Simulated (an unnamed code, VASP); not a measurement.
# Timings for K5Br4Cl: PBE and r²SCAN

The system is a crystal of composition K5Br4Cl. A run at the r²SCAN level (10 atoms, 6×6×6 k mesh) needed 36 min in VASP, with 1 MPI rank on an Intel Xeon (Emerald Rapids).

Starting cell: 10 atoms, space group I4/m, edges of 8.023 Å, angles of 99.6°, 99.6° and 131.7°, 35.20 Å³ per atom. Relaxation of cell and atoms, computed with the unnamed code. Settings: plane waves to 420 eV with PAW; a 4×4×4 k mesh; no spin polarisation; PBE-D3(BJ). Result: relaxed volume 34.43 Å³/atom, gap 4.58 eV.

Another cell: 10 atoms, space group I4/m, edges of 6.569, 8.023 and 8.023 Å, angles of 80.4°, 65.8° and 65.8°, 35.20 Å³ per atom. Single point with forces and stress, computed with VASP 6.6.1. Settings: plane waves to 550 eV with PAW (Br, Cl, K_sv); a 6×6×6 k mesh; no spin polarisation. r²SCAN took 36 min with 1 MPI rank on an Intel Xeon (Emerald Rapids). Result: gap 5.16 eV, pressure 0.0 GPa, largest force 0.020 eV/Å.

The time of r²SCAN includes a first step with PBE, which took 11 min.

Each step of the r²SCAN run was launched with `mpirun -np 1 vasp_std > vasp.out`.

Times are wall-clock times, each measured once on a shared host, where other jobs can slow it. The unnamed code was a development build of December 2026. Gaps are read on the k mesh, which can miss the band edges. The results hold for the settings shown, and need not be converged.
